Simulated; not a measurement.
How long does CCSD(T) take for ZnInNO?

ZnInNO has 4 atoms, and is taken here as neutral and with spin multiplicity 1. A run at the CCSD(T)/def2-TZVP level (160 basis functions) took 2.7 min, on 2 threads of an Arm Neoverse V1. Every run below took under five minutes.

Neighbour distances: In–O 2.21 Å, In–N 2.30 Å, Zn–N 1.94 Å, N–O 1.33 Å. Single points, run with an electronic-structure code. Hardware for each run: 2 threads of an Arm Neoverse V1.

Method     Basis                    Energy (hartree)  Wall time  Notes
r²SCAN-D4  def2-SVP (85 functions)  −2099.04949       1.9 s      no search from other starts; core potential
HF         STO-3G (55 functions)    −7567.64148       5.1 s

No cost ratio is given, since the runs differ in settings.

Another geometry was used too. Neighbour distances: In–O 2.55 Å, In–N 2.43 Å, Zn–N 2.32 Å, N–O 1.22 Å. Single point, run with an electronic-structure code. Settings: def2-TZVP (160 functions); core potential. CCSD(T) (11 frozen orbitals) took 2.7 min on 2 threads of an Arm Neoverse V1. Result: energy −2097.61098 hartree, correlation energy −1.33192 hartree.

The CCSD(T)/def2-TZVP run was launched with:
    dft run input.yaml --threads 2 --pin off --max-ram 4350MiB --events-out events.jsonl --progress --plain --runs-dir runs

Times are wall-clock times, each measured once on a shared host, where other jobs can slow it. The program was a development build of December 2026, and later builds may differ in speed. Unless noted, its times include a search for a lower state from other starts. The results hold for the settings shown, and need not be converged.
